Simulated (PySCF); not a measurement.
# C4H6NS at 2 levels of theory: results, times and hardware

C4H6NS (SMILES CC1=[S+]CC=N1) has 12 atoms, and is taken here with a charge of +1 and with spin multiplicity 1. An NMR calculation at the PBE0/pcSseg-1 level (139 basis functions) needed 10 s in PySCF, on 1 thread of an Arm Neoverse V1.

Neighbour distances: C–S 1.69 to 1.80 Å, C–N 1.29 to 1.36 Å, C–C 1.46 to 1.48 Å, C–H 1.10 to 1.11 Å. NMR calculation, computed with PySCF 2.14.0 (with in-house routines). Settings: pcSseg-1 (139 functions); density fitting. PBE0 took 10 s on 1 thread of an Arm Neoverse V1. Result: mean C shielding 42.6 ppm, mean H shielding 25.86 ppm, HOMO–LUMO gap 5.37 eV.

The geometry is the same as above. Single point, run with PySCF 2.14.0 (with in-house routines). Settings: def2-TZVP (228 functions); density fitting; continuum solvent, toluene. ωB97X-D3(BJ) took 11 s on 1 thread of an Arm Neoverse V1. Result: energy −608.94545 hartree, HOMO–LUMO gap 9.96 eV.

Times are wall-clock times, each measured once on a shared host, where other jobs can slow it. The results hold for the settings shown, and need not be converged.
